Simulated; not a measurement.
# GaSiH4O2Cl: results and run times by method

GaSiH4O2Cl has 9 atoms, and is taken here with a charge of −1 and with spin multiplicity 2. A run at the ωB97/def2-mTZVPP level (158 basis functions) needed 14 s, on 4 threads of an Arm Neoverse V2. Every run below took under a minute.

Neighbour distances include: Ga–Cl 2.11 Å, Ga–O 1.77 Å, Si–O 1.63 Å, Si–H 1.48 to 1.49 Å. Single point with forces, run with an electronic-structure code. Settings: aug-cc-pVDZ (172 functions); unrestricted. revPBE-D3(BJ) took 11 s on 4 threads of an Arm Neoverse V2. Result: energy −2827.21792 hartree.

Another geometry was used too. Neighbour distances include: Ga–Cl 2.06 Å, Ga–O 1.76 to 1.88 Å, Si–O 1.46 Å, Si–H 1.45 to 1.56 Å. The geometry need not be a minimum. Single point, computed with an electronic-structure code. Settings: def2-mTZVPP (158 functions); restricted open-shell. ωB97 took 14 s on 4 threads of an Arm Neoverse V2. Result: energy −2827.68634 hartree.

The ωB97/def2-mTZVPP run was launched with `dft run in.yaml --threads 4 --pin off --events-out ev --progress --plain --max-ram 10444MiB`.

Times are wall-clock times, each measured once on a host shared with other jobs, which makes it rough. The program was a development build of December 2026, and later builds may differ in speed. Unless noted, its times include a search for a lower state from other starts. Results belong to these settings; their convergence is not shown here.
